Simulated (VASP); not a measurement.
# How long does HSE06 take for UN2?

The system is a crystal of composition UN2. A run at the HSE06-D3(BJ) level (3 atoms, 4×4×4 k mesh) needed 27 min in VASP, with 1 MPI rank on an Intel Xeon Platinum 8488C (Sapphire Rapids).

Cell: 3 atoms, space group Fm-3m, edges of 3.755 Å, angles of 60°, 12.48 Å³ per atom. Single points, computed with VASP 6.6.1.

| Method | Basis | k mesh | Gap (eV) | Pressure (GPa) | Wall time | Hardware | Notes |
| --- | --- | --- | --- | --- | --- | --- | --- |
| PBE | PAW (N, U), 600 eV | 7×7×7 | 0.85 | −4.9 | 25 s | 1 MPI rank, AMD EPYC 7R13 (Zen 3) | no spin polarisation |
| r²SCAN | PAW (N, U), 880 eV | 4×4×4 | 1.06 | −6.9 | 61 s | 1 MPI rank, Intel Xeon Platinum 8259CL (Cascade Lake) | no spin polarisation |
| HSE06-D3(BJ) | PAW (N, U), 520 eV | 4×4×4 | 1.65 | −20.5 | 27 min | 1 MPI rank, Intel Xeon Platinum 8488C (Sapphire Rapids) | spin-polarised; also populations and fields on a grid |

No ratio to PBE is drawn for r²SCAN or HSE06-D3(BJ), since the runs differ in hardware and settings. The times of r²SCAN and HSE06-D3(BJ) include a first step with PBE, which took 18 s and 15 s. A busy host probably lengthened the run of HSE06-D3(BJ).

Each step of the HSE06-D3(BJ) run was launched with `mpirun -np 1 vasp_std > vasp.out`.

Each time is the wall time of a single run on a host shared with other jobs, which makes it rough. Gaps are read on the k mesh, which can miss the band edges. Some runs may not have reached the lowest state. The results hold for the settings shown, and need not be converged.
